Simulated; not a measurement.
# BH4: results and run times by method

BH4 has 5 atoms, and is taken here with a charge of +1 and with spin multiplicity 5, which need not be its ground state. A run at the RPA@PBE/cc-pVTZ level (86 basis functions) needed 10 s, on one NVIDIA H100 GPU and 2 threads of an AMD EPYC 7R13 (Zen 3). Every run below took under a minute.

Neighbour distances: B–H 1.26 Å. Single points, computed with an electronic-structure code. Settings: cc-pVTZ (86 functions); unrestricted.

| Method | Energy (hartree) | Correlation energy (hartree) | Wall time | Hardware | Notes |
| --- | --- | --- | --- | --- | --- |
| PBE | −26.22930 | – | 12 s | 1 × NVIDIA H100 + 2 threads, AMD EPYC 7R13 (Zen 3) |  |
| r²SCAN | −26.26208 | – | 10 s | 1 × NVIDIA H100 + 2 threads, AMD EPYC 7R13 (Zen 3) |  |
| HF | −26.06412 | – | 2.5 s | 1 thread, AMD EPYC 7R13 (Zen 3) |  |
| B3LYP | −26.27270 | – | 7.5 s | 1 × NVIDIA H100 + 2 threads, AMD EPYC 7R13 (Zen 3) |  |
| PBE0 | −26.22849 | – | 9.0 s | 1 × NVIDIA H100 + 2 threads, AMD EPYC 7R13 (Zen 3) |  |
| ωB97M-V | −26.21886 | – | 7.5 s | 1 × NVIDIA H100 + 2 threads, AMD EPYC 7R13 (Zen 3) |  |
| B2PLYP | −26.21993 | – | 8.5 s | 1 × NVIDIA H100 + 2 threads, AMD EPYC 7R13 (Zen 3) | 1 frozen orbital |
| RPA@PBE | −26.29877 | −0.25836 | 10 s | 1 × NVIDIA H100 + 2 threads, AMD EPYC 7R13 (Zen 3) | 1 frozen orbital |

No ratio to PBE is drawn for the higher levels, because of searches for a lower state.

Another geometry was used too. No bond of normal length joins its 5 pieces, which come within 2.52 Å. The geometry need not be a minimum. Single point, run with an electronic-structure code. Settings: cc-pVDZ (34 functions); restricted open-shell. full CI (1 frozen orbital) took 19 s on one NVIDIA H100 GPU and 1 thread of an AMD EPYC 7R13 (Zen 3). Result: energy −26.29983 hartree.

The RPA@PBE/cc-pVTZ run was launched with `dft run in.yaml --threads 2 --pin off --events-out ev --progress --plain --max-ram 24576MiB --backend cuda --devices 0, --max-vram 18GiB`.

Times are wall-clock times, each measured once on a host shared with other jobs, which makes it rough. Other jobs may have used the GPU too. The program was a development build of December 2026, and later builds may differ in speed. Unless noted, its times include a search for a lower state from other starts. Results belong to these settings; their convergence is not shown here.
